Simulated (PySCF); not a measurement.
# C10H26N2Si: results and run times by method

C10H26N2Si (SMILES CCN(C)[Si](CC)(CC)N(C)CC) has 39 atoms, and is taken here as neutral and with spin multiplicity 1. An NMR calculation at the PBE0/pcSseg-1 level (358 basis functions) finished in 80 s in PySCF, on 2 threads of an AMD EPYC 9R45 (Zen 5). Every run below took under five minutes.

Neighbour distances include: Si–N 1.75 Å, Si–C 1.89 Å, C–N 1.44 Å, C–C 1.52 to 1.53 Å. NMR calculations, run with PySCF 2.14.0 (with in-house routines). Settings: pcSseg-1 (358 functions); density fitting. Each one ran with 2 threads of an AMD EPYC 9R45 (Zen 5).

| Method | Mean C shielding (ppm) | Mean H shielding (ppm) | HOMO–LUMO gap (eV) | Wall time | Notes |
| --- | --- | --- | --- | --- | --- |
| KT2 | 160.1 | 29.59 | 4.76 | 78 s |  |
| PBE0 | 162.5 | 29.79 | 6.90 | 80 s | also fields on a grid |

No cost ratio is given, since the runs differ in settings.

Times are wall-clock times, each measured once on a shared host, where other jobs can slow it. Results belong to these settings; their convergence is not shown here.
